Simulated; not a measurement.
Timings for CH4AlClGe: LDA, CCSD(T) and more

CH4AlClGe has 8 atoms, and is taken here as neutral and with spin multiplicity 1. A run at the CCSD(T)/def2-TZVPP level (219 basis functions) finished in 20 s, on 4 threads of an Intel Xeon 6975P-C (Granite Rapids). Every run below took under a minute.

Neighbour distances include: Ge–Cl 2.59 Å, Al–Ge 2.57 Å, Ge–C 2.04 Å, Al–Cl 2.23 Å. Single points, computed with an electronic-structure code. Hardware for each run: 4 threads of an Intel Xeon 6975P-C (Granite Rapids).

Method      Basis                       Energy (hartree)  Correlation energy (hartree)  HOMO–LUMO gap (eV)  Dipole (D)  Wall time  Notes
LDA         def2-TZVPP (219 functions)  −2814.14788       –                             2.96                –           0.70 s
revPBE-D4   def2-TZVPP (219 functions)  −2819.93863       –                             3.08                –           1.0 s
B97M-V      def2-TZVPP (219 functions)  −2819.66688       –                             3.48                –           3.0 s
r²SCAN-D4   def2-TZVPP (219 functions)  −2820.13765       –                             3.40                1.30        2.1 s      also forces
HSE06-D4    def2-TZVPP (219 functions)  −2819.63969       –                             4.10                –           1.8 s
PBE0-D4     def2-TZVPP (219 functions)  −2819.65574       –                             4.86                –           1.6 s
r²SCANh-D4  def2-TZVPP (219 functions)  −2820.12450       –                             4.08                –           2.5 s
PBE-QIDH    def2-TZVPP (219 functions)  −2819.13995       –                             –                   –           2.7 s      20 frozen orbitals
MP2         def2-QZVPP (406 functions)  −2818.10511       −0.99027                      –                   –           10 s       20 frozen orbitals
RPA@PBE     def2-TZVPP (219 functions)  −2818.12953       −1.14204                      –                   –           2.1 s      20 frozen orbitals
CCSD(T)     def2-TZVPP (219 functions)  −2817.80976       −0.75820                      –                   –           20 s       20 frozen orbitals

On like hardware and at like settings, PBE-QIDH/def2-TZVPP took about 2.7 times as long as revPBE-D4/def2-TZVPP, RPA@PBE/def2-TZVPP about 2.1 times and CCSD(T)/def2-TZVPP about 20 times. No ratio to revPBE-D4/def2-TZVPP is drawn for r²SCAN-D4/def2-TZVPP or MP2/def2-QZVPP, since the runs differ in settings.

The CCSD(T)/def2-TZVPP run was launched with:
    dft run in.yaml --threads 4 --pin off --events-out ev --progress --plain --max-ram 10444MiB

Times are wall-clock times, each measured once on a host shared with other jobs, which makes it rough. The times of the program are those of a development build of December 2026. Unless noted, its times include a search for a lower state from other starts. Results belong to these settings; their convergence is not shown here.
